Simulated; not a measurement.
# Timings for CH4F3GaO: HF and r²SCAN

CH4F3GaO has 10 atoms, and is taken here as neutral and with spin multiplicity 1. A run at the r²SCAN-D4/def2-SVP level (122 basis functions) took 2.9 s, on 2 threads of an Arm Neoverse V1. Every run below took under ten seconds.

Neighbour distances include: Ga–F 1.74 to 1.76 Å, Ga–O 2.32 Å, C–F 1.37 Å, C–O 1.38 Å. Single points, computed with an electronic-structure code. Hardware for each run: 2 threads of an Arm Neoverse V1.
- r²SCAN-D4 (def2-SVP, 122 functions; no search from other starts): 2.9 s; energy −2339.44086 hartree, HOMO–LUMO gap 7.60 eV
- HF (STO-3G, 47 functions): 0.32 s; energy −2308.56776 hartree

No cost ratio is given, since the runs differ in settings.

The r²SCAN-D4/def2-SVP run was launched with `dft run input.yaml --threads 2 --pin off --max-ram 5220MiB --events-out events.jsonl --progress --plain --runs-dir runs`.

Each time is the wall time of a single run on a host shared with other jobs, which makes it rough. The program was a development build of December 2026, and later builds may differ in speed. Unless noted, its times include a search for a lower state from other starts. The results hold for the settings shown, and need not be converged.
